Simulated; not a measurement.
The cost of calculations on C5H7BCl2

C5H7BCl2 has 15 atoms, and is taken here as neutral and with spin multiplicity 1. A run at the r²SCAN-D4/def2-SVP level (155 basis functions) finished in 2.8 s, on 4 threads of an Arm Neoverse V1. Every run below took under ten seconds.

Neighbour distances: B–Cl 1.72 Å, C–C 1.54 to 1.86 Å, B–C 1.58 Å, C–H 1.08 to 1.10 Å. Single points, run with an electronic-structure code. Hardware for each run: 4 threads of an Arm Neoverse V1.

Method     Basis                     Energy (hartree)  Wall time  Notes
r²SCAN-D4  def2-SVP (155 functions)  −1139.36578       2.8 s      no search from other starts
HF         STO-3G (55 functions)     −1124.66245       0.24 s

No ratio is drawn from the two times, since the runs differ in settings.

The r²SCAN-D4/def2-SVP run was launched with:
    dft run input.yaml --threads 4 --pin off --max-ram 7830MiB --events-out events.jsonl --progress --plain --runs-dir runs

Times are wall-clock times, each measured once on a host shared with other jobs, which makes it rough. The program was a development build of December 2026, and later builds may differ in speed. Unless noted, its times include a search for a lower state from other starts. Results belong to these settings; their convergence is not shown here.
